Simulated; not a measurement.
C2H4Te at 6 levels of theory: results, times and hardware

C2H4Te has 7 atoms, and is taken here as neutral and with spin multiplicity 1. A run at the CCSD(T)/def2-TZVPP level (168 basis functions) finished in 57 s, on 2 threads of an Arm Neoverse V1. Every run below took under a minute.

Neighbour distances: C–Te 2.14 Å, C–C 1.32 Å, Te–H 1.66 to 1.72 Å, C–H 1.09 Å. Single points, computed with an electronic-structure code. Settings: def2-TZVPP (168 functions); core potential. Each run used 2 threads of an Arm Neoverse V1.

Method     Energy (hartree)  Correlation energy (hartree)  HOMO–LUMO gap (eV)  Wall time  Notes
PBE-D4     −346.41483        –                             –                   1.8 s
r²SCAN-D4  −346.57704        –                             –                   3.7 s
B3LYP-D4   −346.62473        –                             –                   2.3 s
PBE0-D4    −346.43249        –                             4.56                2.5 s
ωB97M-V    −346.44069        –                             –                   7.5 s
CCSD(T)    −345.76363        −0.83497                      –                   57 s       6 frozen orbitals

At the same numerical settings on the same kind of machine, r²SCAN-D4 took about 2.1 times as long as PBE-D4, ωB97M-V about 4.3 times and CCSD(T) about 32 times.

The CCSD(T) run was launched with:
    dft run in.yaml --threads 2 --pin off --events-out ev --progress --plain --max-ram 4352MiB

Each time is the wall time of a single run on a host shared with other jobs, which makes it rough. The times of the program are those of a development build of December 2026. Unless noted, its times include a search for a lower state from other starts. Results belong to these settings; their convergence is not shown here.
